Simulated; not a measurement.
# How long does CCSD(T) take for C4Ca?

C4Ca has 5 atoms, and is taken here with a charge of +1 and with spin multiplicity 2. A run at the CCSD(T)/def2-TZVPP level (160 basis functions) needed 84 s, on 4 threads of an Arm Neoverse V2, building on an earlier run. Every run below took under five minutes.

Neighbour distances: Ca–C 2.18 Å, C–C 1.23 to 1.36 Å. Single points, computed with an electronic-structure code. Settings: unrestricted; no search from other starts; started from an earlier run. Hardware for each run: 4 threads of an Arm Neoverse V2.

| Method | Basis | Energy (hartree) | Correlation energy (hartree) | Wall time | Notes |
| --- | --- | --- | --- | --- | --- |
| PBE-D4 | def2-TZVP (160 functions) | −829.18622 | – | 16 s | also forces |
| r²SCAN-D4 | def2-TZVP (160 functions) | −829.47325 | – | 11 s |  |
| PBE0-D4 | def2-TZVP (160 functions) | −829.22517 | – | 6.0 s |  |
| r²SCAN0-D4 | def2-TZVP (160 functions) | −829.44387 | – | 6.0 s |  |
| B2PLYP | def2-TZVP (160 functions) | −829.31114 | – | 3.7 s | 9 frozen orbitals |
| CCSD(T) | def2-TZVPP (160 functions) | −828.65528 | −0.76940 | 84 s | 9 frozen orbitals |

No ratio to PBE-D4/def2-TZVP is drawn for the higher levels, since the runs differ in settings. ⟨S²⟩ of the unrestricted determinant reaches 1.88, against 0.75 for a pure spin state. The T1 diagnostic reaches 0.065, so coupled cluster is less dependable here than usual.

The CCSD(T)/def2-TZVPP run was launched with `dft run in.yaml --threads 4 --pin off --events-out ev --progress --plain --max-ram 3916MiB`.

Each time is the wall time of a single run on a shared host, where other jobs can slow it. The times of the program are those of a development build of December 2026. Results belong to these settings; their convergence is not shown here.
